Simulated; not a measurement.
# The cost of calculations on C2H7LiN2

C2H7LiN2 (SMILES [Li][NH]CNC) has 12 atoms, and is taken here as neutral and with spin multiplicity 1. A run at the r²SCAN-D4/def2-SVP level (100 basis functions) finished in 6.3 s, on 2 threads of an AMD EPYC (Zen 3). Every run below took under ten seconds.

Neighbour distances: C–N 1.42 to 1.47 Å, Li–N 1.72 Å, N–H 1.02 Å, C–H 1.09 to 1.12 Å. Single points, computed with an electronic-structure code. Each one ran with 2 threads of an AMD EPYC (Zen 3).
- r²SCAN-D4 (def2-SVP, 100 functions; no search from other starts): 6.3 s; energy −197.16133 hartree
- HF (STO-3G, 32 functions): 1.5 s; energy −193.66690 hartree

No ratio is drawn from the two times, since the runs differ in settings.

The r²SCAN-D4/def2-SVP run was launched with `dft run input.yaml --threads 2 --pin off --max-ram 4350MiB --events-out events.jsonl --progress --plain --runs-dir runs`.

Each time is the wall time of a single run on a shared host, where other jobs can slow it. The program was a development build of December 2026, and later builds may differ in speed. Unless noted, its times include a search for a lower state from other starts. The results hold for the settings shown, and need not be converged.
